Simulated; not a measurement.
# Timings for Cd32O31: PBEsol and HSE06

The system is a supercell of composition Cd32O31 with a charge of +1 per cell. A run at the HSE06 level (63 atoms, 1×1×1 shifted k mesh) needed 58 s, on one NVIDIA GB300 GPU and 8 threads of an Arm Neoverse V2. Every run below took under a minute.

Cell: 63 atoms, edges of 9.381 Å, angles of 90°, 13.10 Å³ per atom. Single point with forces, populations and analysis of states, run with an electronic-structure code. Settings: plane waves to 420 eV with PAW; a 1×1×1 shifted k mesh; spin-polarised; symmetry off. HSE06 took 58 s on one NVIDIA GB300 GPU and 8 threads of an Arm Neoverse V2. Result: gap 0.44 eV, largest force 0.082 eV/Å, net moment 1.00 μB.

At one k point in this cell, the results of HSE06 may be off.

Starting cell: 63 atoms, edges of 9.381 Å, angles of 90°, 13.10 Å³ per atom. Its atoms' positions may differ from those above. Relaxation of the atoms, run with an electronic-structure code. Further output: populations. Settings: plane waves to 420 eV with PAW; a 1×1×1 shifted k mesh; spin-polarised; symmetry off. PBEsol took 6.6 s on one NVIDIA GB300 GPU and 8 threads of an Arm Neoverse V2. Result: gap 0.06 eV, net moment 0.89 μB.

The HSE06 run was launched with `dft run in.yaml --threads 8 --pin off --max-ram 118750MiB --runs-dir r --events-out ev --progress --plain --backend cuda --devices 0,`.

Each time is the wall time of a single run on a host shared with other jobs, which makes it rough. Other jobs may have used the GPU too. The program was a development build of December 2026, and later builds may differ in speed. With spin, its times can include a search for a lower state. Gaps lie between the cell's highest filled and lowest empty level on the k mesh. The results hold for the settings shown, and need not be converged.
